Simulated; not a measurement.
How long does CCSD(T) take for C4H10Si2?

C4H10Si2 (SMILES C#CC([SiH3])[SiH2]C) has 16 atoms, and is taken here as neutral and with spin multiplicity 1. A run at the CCSD(T)/def2-SVP level (142 basis functions) took 18 s, on 2 threads of an Intel Xeon 6975P-C (Granite Rapids). Every run below took under a minute.

Neighbour distances: Si–C 1.87 to 1.91 Å, C–C 1.21 to 1.45 Å, Si–H 1.49 to 1.50 Å, C–H 1.07 to 1.11 Å. Single points, run with an electronic-structure code. Hardware for each run: 2 threads of an Intel Xeon 6975P-C (Granite Rapids).

Method   Basis                       Energy (hartree)  Correlation energy (hartree)  Wall time  Notes
MP2      def2-TZVPP (348 functions)  −736.09526        −0.90871                      15 s       14 frozen orbitals
CCSD(T)  def2-SVP (142 functions)    −735.65342        −0.84500                      18 s       14 frozen orbitals

No cost ratio is given, since the runs differ in settings.

Another geometry was used too. Neighbour distances: Si–C 1.90 to 1.92 Å, C–C 1.20 to 1.44 Å, Si–H 1.46 to 1.47 Å, C–H 1.05 to 1.10 Å. Single point, run with an electronic-structure code. Settings: def2-SVP (142 functions); no search from other starts. r²SCAN-D4 took 2.3 s on 2 threads of an Intel Xeon 6975P-C (Granite Rapids). Result: energy −736.91044 hartree, HOMO–LUMO gap 6.51 eV.

The CCSD(T)/def2-SVP run was launched with:
    dft run input.yaml --threads 2 --pin off --max-ram 5220MiB --events-out events.jsonl --progress --plain --runs-dir runs

Each time is the wall time of a single run on a shared host, where other jobs can slow it. The program was a development build of December 2026, and later builds may differ in speed. Unless noted, its times include a search for a lower state from other starts. Results belong to these settings; their convergence is not shown here.
